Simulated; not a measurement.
What LDA and CCSD(T) cost for C2H5BO

C2H5BO (SMILES OC1BC1) has 9 atoms, and is taken here as neutral and with spin multiplicity 1. A run at the CCSD(T)/def2-TZVPP level (194 basis functions) took 66 s, on 2 threads of an Arm Neoverse V1.

Neighbour distances include: C–O 1.40 Å, C–C 1.54 Å, B–C 1.52 to 1.53 Å, O–H 0.96 Å. Single points, run with an electronic-structure code. Each one ran with 2 threads of an Arm Neoverse V1.

Method     Basis                       Energy (hartree)  Correlation energy (hartree)  HOMO–LUMO gap (eV)  Dipole (D)  Wall time  Notes
LDA        def2-TZVPP (194 functions)  −177.71815        –                             3.30                –           1.2 s
revPBE-D4  def2-TZVPP (194 functions)  −179.24757        –                             3.49                –           2.1 s
B97M-V     def2-TZVPP (194 functions)  −179.27530        –                             4.18                –           9.0 s
r²SCAN-D4  def2-TZVPP (194 functions)  −179.18012        –                             4.11                1.79        4.9 s      also forces
HSE06-D4   def2-TZVPP (194 functions)  −179.06481        –                             5.08                –           2.9 s
LC-ωPBE    def2-TZVPP (194 functions)  −179.16910        –                             11.05               –           2.5 s
PBE0-D4    def2-TZVPP (194 functions)  −179.07529        –                             5.88                –           2.7 s
PBE-QIDH   def2-TZVPP (194 functions)  −179.04167        –                             –                   –           4.8 s      4 frozen orbitals
MP2        def2-QZVPP (378 functions)  −178.90529        −0.71456                      –                   –           25 s       4 frozen orbitals
RPA@PBE    def2-TZVPP (194 functions)  −179.23469        −1.08989                      –                   –           5.5 s      4 frozen orbitals
CCSD(T)    def2-TZVPP (194 functions)  −178.90724        −0.72486                      –                   –           66 s       4 frozen orbitals

With matching settings and hardware, PBE-QIDH/def2-TZVPP took about 3.8 times as long as LDA/def2-TZVPP, RPA@PBE/def2-TZVPP about 4.4 times and CCSD(T)/def2-TZVPP about 53 times. No ratio to LDA/def2-TZVPP is drawn for r²SCAN-D4/def2-TZVPP or MP2/def2-QZVPP, since the runs differ in settings.

The CCSD(T)/def2-TZVPP run was launched with:
    dft run in.yaml --threads 2 --pin off --events-out ev --progress --plain --max-ram 4352MiB

Each time is the wall time of a single run on a host shared with other jobs, which makes it rough. The times of the program are those of a development build of December 2026. Unless noted, its times include a search for a lower state from other starts. The results hold for the settings shown, and need not be converged.
